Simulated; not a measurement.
K8Ta8O23F: results and run times by method

The system is a supercell of composition K8Ta8O23F. A run at the HSE06 level (40 atoms, 1×1×1 shifted k mesh) needed 12 s, on one NVIDIA GB200 GPU and 8 threads of an Arm Neoverse V2.

Cell: 40 atoms, edges of 7.971 Å, angles of 90°, 12.66 Å³ per atom. Single point with forces, populations and analysis of states, computed with an electronic-structure code. Settings: plane waves to 420 eV with PAW; a 1×1×1 shifted k mesh; spin-polarised; symmetry off. HSE06 took 12 s on one NVIDIA GB200 GPU and 8 threads of an Arm Neoverse V2. Result: gap 0.62 eV, largest force 0.217 eV/Å, net moment 1.00 μB.

At one k point in this cell, the results of HSE06 may be off.

Starting cell: 40 atoms, edges of 7.971 Å, angles of 90°, 12.66 Å³ per atom. Its atoms' positions may differ from those above. Relaxation of the atoms, run with an electronic-structure code. Further output: populations. Settings: plane waves to 420 eV with PAW; a 1×1×1 shifted k mesh; spin-polarised; symmetry off. PBEsol took 7.9 s on one NVIDIA GB200 GPU and 8 threads of an Arm Neoverse V2. Result: gap 0.11 eV, net moment 1.00 μB.

The HSE06 run was launched with:
    dft run in.yaml --threads 8 --pin off --max-ram 118750MiB --runs-dir r --events-out ev --progress --plain --backend cuda --devices 0, --max-vram 170GiB

Each time is the wall time of a single run on a shared host, where other jobs can slow it. Other jobs may have used the GPU too. The program was a development build of December 2026, and later builds may differ in speed. With spin, its times can include a search for a lower state. Gaps lie between the cell's highest filled and lowest empty level on the k mesh. The 1×1×1 mesh is coarse, and a denser one would cost more. Results belong to these settings; their convergence is not shown here.
